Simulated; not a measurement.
# W3O9 at 3 levels of theory: results, times and hardware

W3O9 has 12 atoms, and is taken here as neutral and with spin multiplicity 1. A run at the PBE0-D4/def2-TZVP level (399 basis functions) needed 17 s, on 4 threads of an AMD EPYC 7B13 (Zen 3), building on an earlier run. Every run below took under a minute.

Neighbour distances: W–W 3.00 to 3.48 Å, W–O 1.69 to 1.96 Å, O–O 1.48 Å. Single points, run with an electronic-structure code. Settings: def2-TZVP (399 functions); no search from other starts; core potential; started from an earlier run. Each one ran with 4 threads of an AMD EPYC 7B13 (Zen 3).

| Method | Energy (hartree) | HOMO–LUMO gap (eV) | Dipole (D) | Wall time | Notes |
| --- | --- | --- | --- | --- | --- |
| PBE-D4 | −878.57100 | 1.60 | 3.03 | 9.0 s | also forces |
| r²SCAN-D4 | −878.87965 | 2.02 | – | 15 s |  |
| PBE0-D4 | −878.29009 | 3.62 | – | 17 s |  |

No ratio to PBE-D4 is drawn for r²SCAN-D4 or PBE0-D4, since the runs differ in settings.

The PBE0-D4 run was launched with `dft run in.yaml --threads 4 --pin off --events-out ev --progress --plain --max-ram 6963MiB`.

Times are wall-clock times, each measured once on a host shared with other jobs, which makes it rough. The program was a development build of December 2026, and later builds may differ in speed. The results hold for the settings shown, and need not be converged.
